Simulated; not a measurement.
# Timings for C5H7F3O: r²SCAN, CCSD(T) and more

C5H7F3O (SMILES CC(O)=C(C)C(F)(F)F) has 16 atoms, and is taken here as neutral and with spin multiplicity 1. A run at the CCSD(T)/def2-SVP level (161 basis functions) needed 3.0 min, on 2 threads of an Arm Neoverse V1.

Neighbour distances include: C–F 1.35 to 1.37 Å, C–O 1.35 Å, C–C 1.36 to 1.51 Å, O–H 0.97 Å. Single points, computed with an electronic-structure code. Each one ran with 2 threads of an Arm Neoverse V1.
- MP2 (def2-TZVPP, 377 functions; 9 frozen orbitals): 26 s; energy −568.63825 hartree, correlation energy −1.80862 hartree
- CCSD(T) (def2-SVP, 161 functions; 9 frozen orbitals): 3.0 min; energy −567.66287 hartree, correlation energy −1.51071 hartree

No cost ratio is given, since the runs differ in settings.

Another geometry was used too. Neighbour distances include: C–F 1.34 to 1.35 Å, C–O 1.36 Å, C–C 1.34 to 1.50 Å, O–H 0.96 Å. Single point, computed with an electronic-structure code. Settings: def2-SVP (161 functions); no search from other starts. r²SCAN-D4 took 5.1 s on 2 threads of an Arm Neoverse V1. Result: energy −568.79483 hartree, HOMO–LUMO gap 5.23 eV.

The CCSD(T)/def2-SVP run was launched with `dft run input.yaml --threads 2 --pin off --max-ram 5220MiB --events-out events.jsonl --progress --plain --runs-dir runs`.

Times are wall-clock times, each measured once on a host shared with other jobs, which makes it rough. The program was a development build of December 2026, and later builds may differ in speed. Unless noted, its times include a search for a lower state from other starts. Results belong to these settings; their convergence is not shown here.
